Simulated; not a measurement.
# The cost of calculations on CH6FInOSi

CH6FInOSi (SMILES C[SiH](F)[O][InH2]) has 11 atoms, and is taken here as neutral and with spin multiplicity 1. A run at the CCSD(T)/def2-SVP level (116 basis functions) took 9.9 s, on 2 threads of an Intel Xeon 6975P-C (Granite Rapids). Every run below took under a minute.

Neighbour distances include: In–O 2.02 Å, Si–F 1.64 Å, Si–O 1.63 Å, Si–C 1.86 Å. Single points, computed with an electronic-structure code. Settings: core potential. Each one ran with 2 threads of an Intel Xeon 6975P-C (Granite Rapids).
- PBE0 (def2-SVPD, 170 functions; also forces): 4.2 s; energy −695.92887 hartree, HOMO–LUMO gap 6.24 eV, dipole 2.11 D
- MP2 (def2-TZVPP, 269 functions; 12 frozen orbitals): 5.1 s; energy −695.12789 hartree, correlation energy −1.07558 hartree
- CCSD(T) (def2-SVP, 116 functions; 12 frozen orbitals): 9.9 s; energy −694.42597 hartree, correlation energy −0.76296 hartree

No ratio to PBE0/def2-SVPD is drawn for MP2/def2-TZVPP or CCSD(T)/def2-SVP, since the runs differ in settings.

The CCSD(T)/def2-SVP run was launched with `dft run input.yaml --threads 2 --pin off --max-ram 4350MiB --events-out events.jsonl --progress --plain --runs-dir runs`.

Times are wall-clock times, each measured once on a host shared with other jobs, which makes it rough. The times of the program are those of a development build of December 2026. Unless noted, its times include a search for a lower state from other starts. The results hold for the settings shown, and need not be converged.
